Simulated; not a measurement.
# How long does PBE0 take for ZnBNHSe?

ZnBNHSe has 5 atoms, and is taken here with a charge of +1 and with spin multiplicity 3, which need not be its ground state. A run at the PBE0/def2-TZVPD level (191 basis functions) finished in 20 s, on 2 threads of an Intel Xeon at 2.7 GHz. Every run below took under a minute.

Neighbour distances include: Zn–Se 2.41 Å, B–Se 1.92 Å, Zn–N 2.11 Å, Zn–B 2.15 Å. Single point, computed with an electronic-structure code. Settings: def2-TZVPD (191 functions); unrestricted. PBE0 took 20 s on 2 threads of an Intel Xeon at 2.7 GHz. Result: energy −4260.24751 hartree.

Another geometry was used too. Neighbour distances include: Zn–Se 2.39 Å, B–Se 1.90 Å, Zn–N 2.05 Å, Zn–B 2.11 Å. Single point, computed with an electronic-structure code. Settings: def2-SVP (96 functions); unrestricted; no search from other starts. r²SCAN-D4 took 3.3 s on 2 threads of an Intel Xeon at 2.7 GHz. Result: energy −4260.17635 hartree.

The PBE0/def2-TZVPD run was launched with `dft run input.yaml --threads 2 --pin off --max-ram 4350MiB --events-out events.jsonl --progress --plain --runs-dir runs`.

Times are wall-clock times, each measured once on a shared host, where other jobs can slow it. The times of the program are those of a development build of December 2026. Unless noted, its times include a search for a lower state from other starts. Results belong to these settings; their convergence is not shown here.
